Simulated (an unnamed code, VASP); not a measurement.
# PbF2: results and run times by method

The system is a crystal of composition PbF2. A run at the r²SCAN level (6 atoms, 8×8×8 k mesh) took 35 min in VASP, with 1 MPI rank on an AMD EPYC (Zen 5).

Cell: 6 atoms, space group I4_1/amd, edges of 7.267 Å, angles of 142.6°, 142.6° and 53.9°, 23.43 Å³ per atom. Single points with forces and stress, run with VASP 6.6.1. Settings: plane waves to 520 eV with PAW (F, Pb_d); an 8×8×8 k mesh; no spin polarisation. Each run used 1 MPI rank on an AMD EPYC (Zen 5).

| Method | Gap (eV) | Pressure (GPa) | Largest force (eV/Å) | Wall time |
| --- | --- | --- | --- | --- |
| PBE | 4.07 | 1.6 | 0.051 | 7.6 min |
| r²SCAN | 4.44 | 0.0 | 0.001 | 35 min |

With matching settings and hardware, r²SCAN took about 4.6 times as long as PBE. The gap is 0.37 eV wider with r²SCAN than with PBE. The time of r²SCAN includes a first step with PBE, which took 5.9 min.

Starting cell: 6 atoms, space group I4_1/amd, edges of 7.216 Å, angles of 142.4°, 142.4° and 54.2°, 23.17 Å³ per atom. Relaxation of cell and atoms, run with the unnamed code. Settings: plane waves to 500 eV with PAW; an 8×8×8 k mesh; no spin polarisation; r²SCAN+rVV10. Result: relaxed volume 23.15 Å³/atom, gap 4.31 eV.

Each step of the r²SCAN run was launched with `mpirun -np 1 vasp_std > vasp.out`.

Each time is the wall time of a single run on a host shared with other jobs, which makes it rough. The unnamed code was a development build of December 2026. Gaps are read on the k mesh, which can miss the band edges. Results belong to these settings; their convergence is not shown here.
